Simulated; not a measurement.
# Si96C95O: results and run times by method

The system is a supercell of composition Si96C95O with a charge of +1 per cell. A run at the HSE06 level (192 atoms, 1×1×1 shifted k mesh) finished in 2.9 min, on one NVIDIA GB200 GPU and 8 threads of an Arm Neoverse V2. Every run below took under five minutes.

Cell: 192 atoms, edges of 12.312, 15.994 and 10.076 Å, angles of 90°, 10.33 Å³ per atom. Single point with forces, populations and analysis of states, run with an electronic-structure code. Settings: plane waves to 420 eV with PAW; a 1×1×1 shifted k mesh; spin-polarised; symmetry off. HSE06 took 2.9 min on one NVIDIA GB200 GPU and 8 threads of an Arm Neoverse V2. Result: gap 0.50 eV, largest force 0.125 eV/Å, net moment 1.00 μB.

Starting cell: 192 atoms, edges of 12.312, 15.994 and 10.076 Å, angles of 90°, 10.33 Å³ per atom. Its atoms' positions may differ from those above. Relaxation of the atoms, run with an electronic-structure code. Further output: populations. Settings: plane waves to 420 eV with PAW; a 1×1×1 shifted k mesh; spin-polarised; symmetry off. PBEsol took 13 s on one NVIDIA GB200 GPU and 8 threads of an Arm Neoverse V2. Result: gap 0.13 eV, net moment 1.00 μB.

The HSE06 run was launched with `dft run in.yaml --threads 8 --pin off --max-ram 118750MiB --runs-dir r --events-out ev --progress --plain --backend cuda --devices 0, --max-vram 170GiB`.

Each time is the wall time of a single run on a shared host, where other jobs can slow it. Other jobs may have used the GPU too. The times of the program are those of a development build of December 2026. With spin, its times can include a search for a lower state. Gaps lie between the cell's highest filled and lowest empty level on the k mesh. Results belong to these settings; their convergence is not shown here.
